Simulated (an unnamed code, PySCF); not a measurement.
# How long does CCSD(T) take for C4H4F2O2?

C4H4F2O2 (SMILES O=C1OCC1C(F)F) has 12 atoms, and is taken here as neutral and with spin multiplicity 1. A run at the CCSD(T)/def2-SVP level (132 basis functions) needed 29 s in the unnamed code, on 4 threads of an Arm Neoverse V1.

Neighbour distances: C–F 1.35 to 1.36 Å, C–O 1.18 to 1.44 Å, C–C 1.52 to 1.54 Å, C–H 1.09 to 1.10 Å. TDDFT calculations with polarisability, run with PySCF 2.14.0 (with in-house routines). Settings: density fitting. Each run used 1 thread of an Arm Neoverse V2.

| Method | Basis | Lowest singlet excitation (eV) | HOMO–LUMO gap (eV) | Notes |
| --- | --- | --- | --- | --- |
| KT2 | ANO-RCC-VDZP (132 functions) | 5.98 | 5.84 | 1 singlet and 5 triplets; Tamm–Dancoff; continuum solvent, dichloromethane |
| PBE0 | pcJ-1 (256 functions) | 6.04 | 8.30 | 1 singlet and 5 triplets; Tamm–Dancoff; also fields on a grid |

Another geometry was used too. Neighbour distances: C–F 1.36 Å, C–O 1.19 to 1.46 Å, C–C 1.51 to 1.54 Å, C–H 1.10 Å. Single points, run with the unnamed code. Each one ran with 4 threads of an Arm Neoverse V1.

| Method | Basis | Energy (hartree) | Correlation energy (hartree) | Wall time | Notes |
| --- | --- | --- | --- | --- | --- |
| MP2 | def2-TZVPP (304 functions) | −504.19313 | −1.59455 | 6.6 s | 8 frozen orbitals |
| CCSD(T) | def2-SVP (132 functions) | −503.31876 | −1.32703 | 29 s | 8 frozen orbitals |

No ratio is drawn from the two times, since the runs differ in settings.

Neighbour distances: C–F 1.35 to 1.36 Å, C–O 1.18 to 1.44 Å, C–C 1.52 to 1.54 Å, C–H 1.09 to 1.10 Å. Single point, run with the unnamed code. Settings: def2-SVP (132 functions); no search from other starts. r²SCAN-D4 took 1.7 s on 4 threads of an Arm Neoverse V1. Result: energy −504.32067 hartree.

The CCSD(T)/def2-SVP run was launched with `dft run input.yaml --threads 4 --pin off --max-ram 7830MiB --events-out events.jsonl --progress --plain --runs-dir runs`.

Each time is the wall time of a single run on a host shared with other jobs, which makes it rough. The unnamed code was a development build of December 2026, and later builds may differ in speed. Unless noted, its times include a search for a lower state from other starts. The results hold for the settings shown, and need not be converged.
